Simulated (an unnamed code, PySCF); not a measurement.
C4H6F2S2 at 3 levels of theory: results, times and hardware

C4H6F2S2 (SMILES FC1CC(F)SCS1) has 14 atoms, and is taken here as neutral and with spin multiplicity 1. An NMR calculation at the PBE0/pcSseg-1 level (180 basis functions) finished in 46 s in PySCF, on 1 thread of an Arm Neoverse N1.

Neighbour distances: C–S 1.81 to 1.84 Å, C–F 1.36 to 1.37 Å, C–C 1.52 Å, C–H 1.09 to 1.10 Å. NMR calculations, computed with PySCF 2.14.0 (with in-house routines). Settings: pcSseg-1 (180 functions); density fitting. Each run used 1 thread of an Arm Neoverse N1.

Method  Mean C shielding (ppm)  Mean H shielding (ppm)  HOMO–LUMO gap (eV)  Wall time  Notes
BLYP    100.7                   27.33                   4.53                53 s
PBE0    115.7                   27.42                   6.77                46 s       also field gradients

No cost ratio is given, since the runs differ in settings.

Neighbour distances: C–S 1.81 to 1.84 Å, C–F 1.36 to 1.37 Å, C–C 1.52 Å, C–H 1.09 to 1.10 Å. Single point, run with the unnamed code. Settings: def2-SVP (150 functions); no search from other starts. r²SCAN-D4 result: energy −1151.34781 hartree.

The r²SCAN-D4/def2-SVP run was launched with:
    dft run input.yaml --threads 4 --pin off --max-ram 7830MiB --events-out events.jsonl --progress --plain --runs-dir runs

Each time is the wall time of a single run on a shared host, where other jobs can slow it. The unnamed code was a development build of December 2026. The results hold for the settings shown, and need not be converged.
